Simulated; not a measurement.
# The cost of calculations on CH7MgNSn

CH7MgNSn has 11 atoms, and is taken here as neutral and with spin multiplicity 1. A run at the r²SCAN-D4/def2-SVP level (107 basis functions) needed 2.4 s, on 2 threads of an Arm Neoverse V1.

Neighbour distances include: Mg–Sn 2.60 Å, Sn–N 2.33 Å, C–N 1.46 Å, Sn–H 1.78 Å. No bond of normal length joins CH6MgNSn and H, which come within 1.70 Å. Single points, run with an electronic-structure code. Each one ran with 2 threads of an Arm Neoverse V1.

| Method | Basis | Energy (hartree) | Wall time | Notes |
| --- | --- | --- | --- | --- |
| r²SCAN-D4 | def2-SVP (107 functions) | −511.24524 | 2.4 s | no search from other starts; core potential |
| HF | STO-3G (53 functions) | −6255.45784 | 0.44 s |  |

No cost ratio is given, since the runs differ in settings.

The r²SCAN-D4/def2-SVP run was launched with `dft run input.yaml --threads 2 --pin off --max-ram 4350MiB --events-out events.jsonl --progress --plain --runs-dir runs`.

Times are wall-clock times, each measured once on a shared host, where other jobs can slow it. The times of the program are those of a development build of December 2026. Unless noted, its times include a search for a lower state from other starts. Results belong to these settings; their convergence is not shown here.
